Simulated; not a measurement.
# Hf18BH2O37Cl3: results and run times by method

The system is a slab of composition Hf18BH2O37Cl3. A run at the HSE06-D3(BJ) level (61 atoms, 1×1×1 k mesh) finished in 12 s, on one NVIDIA H100 GPU and 4 threads of an AMD EPYC 7R13 (Zen 3).

Cell: 61 atoms, edges of 10.776, 10.776 and 19.899 Å, angles of 90°, 90° and 60°. Single points, run with an electronic-structure code. Settings: a 1×1×1 k mesh; no spin polarisation. Each one ran with one NVIDIA H100 GPU and 4 threads of an AMD EPYC 7R13 (Zen 3).
- PBE-D3(BJ) (plane waves to 420 eV with PAW; also forces): 2.7 s; gap 3.95 eV, largest force 1.168 eV/Å
- r²SCAN+rVV10 (plane waves to 500 eV with PAW; also forces): 13 s; gap 4.41 eV, largest force 1.323 eV/Å
- HSE06-D3(BJ) (plane waves to 420 eV with PAW): 12 s; gap 5.48 eV

No ratio to PBE-D3(BJ) is drawn for r²SCAN+rVV10 or HSE06-D3(BJ), since the runs differ in settings. From PBE-D3(BJ) to HSE06-D3(BJ) the gap goes from 3.95 to 5.48 eV. The forces show that the atoms are well away from equilibrium.

Times are wall-clock times, each measured once on a host shared with other jobs, which makes it rough. Other jobs may have used the GPU too. The times of the program are those of a development build of December 2026. Gaps lie between the cell's highest filled and lowest empty level on the k mesh. The results hold for the settings shown, and need not be converged.
